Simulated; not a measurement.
# Al4B3Sb at 2 levels of theory: results, times and hardware

The system is a periodic cell of composition Al4B3Sb. A run at the r²SCAN level (8 atoms, 10×6×6 k mesh) needed 72 s, on 1 thread of an Intel Xeon Platinum 8488C (Sapphire Rapids). Every run below took under five minutes.

Cell: 8 atoms, space group P1, edges of 3.924, 5.704 and 6.239 Å, angles of 109.6°, 106.3° and 101.7°, 14.90 Å³ per atom. Single points with forces and stress, run with an electronic-structure code. Settings: no spin polarisation. Each run used 1 thread of an Intel Xeon Platinum 8488C (Sapphire Rapids).
- PBE (plane waves to 420 eV with PAW; 6×4×4 mesh): 10 s; no gap, pressure 0.0 GPa, largest force 0.020 eV/Å
- r²SCAN (plane waves to 500 eV with PAW; 10×6×6 mesh): 72 s; no gap, pressure −1.4 GPa, largest force 0.279 eV/Å

No cost ratio is given, since the runs differ in settings.

The r²SCAN run was launched with `dft run input.yaml --threads 1 --pin off --max-ram 2560MiB --backend cpu --events-out ev --progress --plain --runs-dir out`.

Times are wall-clock times, each measured once on a shared host, where other jobs can slow it. The times of the program are those of a development build of December 2026. Results belong to these settings; their convergence is not shown here.
